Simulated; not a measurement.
# How long does CCSD(T) take for BeH2O?

BeH2O (SMILES [BeH][OH]) has 4 atoms, and is taken here as neutral and with spin multiplicity 1. A run at the CCSD(T)/def2-TZVPP level (78 basis functions) took 2.9 s, on 1 thread of an Intel Xeon Platinum 8259CL (Cascade Lake).

Neighbour distances: Be–O 1.41 Å, O–H 0.95 Å, Be–H 1.34 Å. Single points, computed with an electronic-structure code. Hardware for each run: 1 thread of an Intel Xeon Platinum 8259CL (Cascade Lake).
- PBE0 (def2-TZVPD, 80 functions; also forces): 1.1 s; energy −91.14262 hartree, HOMO–LUMO gap 8.99 eV, dipole 1.45 D
- CCSD(T) (def2-TZVPP, 78 functions; 1 frozen orbital): 2.9 s; energy −91.09745 hartree, correlation energy −0.34573 hartree

No ratio is drawn from the two times, since the runs differ in settings.

Another geometry was used too. Neighbour distances: Be–O 1.37 Å, O–H 0.94 Å, Be–H 1.26 Å. Single point, computed with an electronic-structure code. Settings: def2-SVP (33 functions); no search from other starts. r²SCAN-D4 took 3.6 s on 1 thread of an Intel Xeon Platinum 8259CL (Cascade Lake). Result: energy −91.08481 hartree.

A busy host probably lengthened the run of r²SCAN-D4.

The CCSD(T)/def2-TZVPP run was launched with `dft run input.yaml --threads 1 --pin off --max-ram 2610MiB --events-out events.jsonl --progress --plain --runs-dir runs`.

Times are wall-clock times, each measured once on a shared host, where other jobs can slow it. The program was a development build of December 2026, and later builds may differ in speed. Unless noted, its times include a search for a lower state from other starts. Results belong to these settings; their convergence is not shown here.
